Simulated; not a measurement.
# C5H6 at 11 levels of theory: results, times and hardware

C5H6 (SMILES C=C=C1CC1) has 11 atoms, and is taken here as neutral and with spin multiplicity 1. A run at the CCSD(T)/def2-TZVPP level (239 basis functions) needed 10 min, on 2 threads of an Arm Neoverse V1.

Neighbour distances: C–C 1.28 to 1.51 Å, C–H 1.08 to 1.09 Å. Single points, computed with an electronic-structure code. Each one ran with 2 threads of an Arm Neoverse V1.

| Method | Basis | Energy (hartree) | Correlation energy (hartree) | HOMO–LUMO gap (eV) | Dipole (D) | Wall time | Notes |
| --- | --- | --- | --- | --- | --- | --- | --- |
| BLYP-D4 | def2-TZVPP (239 functions) | −194.03218 | – | 5.21 | – | 3.3 s |  |
| revPBE-D4 | def2-TZVPP (239 functions) | −194.07900 | – | 5.25 | – | 3.2 s |  |
| B97M-V | def2-TZVPP (239 functions) | −194.11447 | – | 5.73 | – | 14 s |  |
| r²SCAN-D4 | def2-TZVPP (239 functions) | −193.98566 | – | 5.63 | 0.87 | 7.5 s | also forces |
| HSE06-D4 | def2-TZVPP (239 functions) | −193.85778 | – | 6.54 | – | 4.4 s |  |
| PBE0-D4 | def2-TZVPP (239 functions) | −193.86977 | – | 7.32 | – | 3.8 s |  |
| r²SCAN0-D4 | def2-TZVPP (239 functions) | −193.96356 | – | 7.57 | – | 7.0 s |  |
| PBE-QIDH | def2-TZVPP (239 functions) | −193.82532 | – | – | – | 8.5 s | 5 frozen orbitals |
| MP2 | def2-QZVPP (465 functions) | −193.64629 | −0.84874 | – | – | 36 s | 5 frozen orbitals |
| RPA@PBE | def2-TZVPP (239 functions) | −194.04847 | −1.30462 | – | – | 8.0 s | 5 frozen orbitals |
| CCSD(T) | def2-TZVPP (239 functions) | −193.66267 | −0.87335 | – | – | 10 min | 5 frozen orbitals |

On like hardware and at like settings, PBE-QIDH/def2-TZVPP took about 2.6 times as long as BLYP-D4/def2-TZVPP, RPA@PBE/def2-TZVPP about 2.5 times and CCSD(T)/def2-TZVPP about 180 times. No ratio to BLYP-D4/def2-TZVPP is drawn for r²SCAN-D4/def2-TZVPP or MP2/def2-QZVPP, since the runs differ in settings.

The CCSD(T)/def2-TZVPP run was launched with `dft run in.yaml --threads 2 --pin off --events-out ev --progress --plain --max-ram 4352MiB`.

Each time is the wall time of a single run on a host shared with other jobs, which makes it rough. The times of the program are those of a development build of December 2026. Unless noted, its times include a search for a lower state from other starts. Results belong to these settings; their convergence is not shown here.
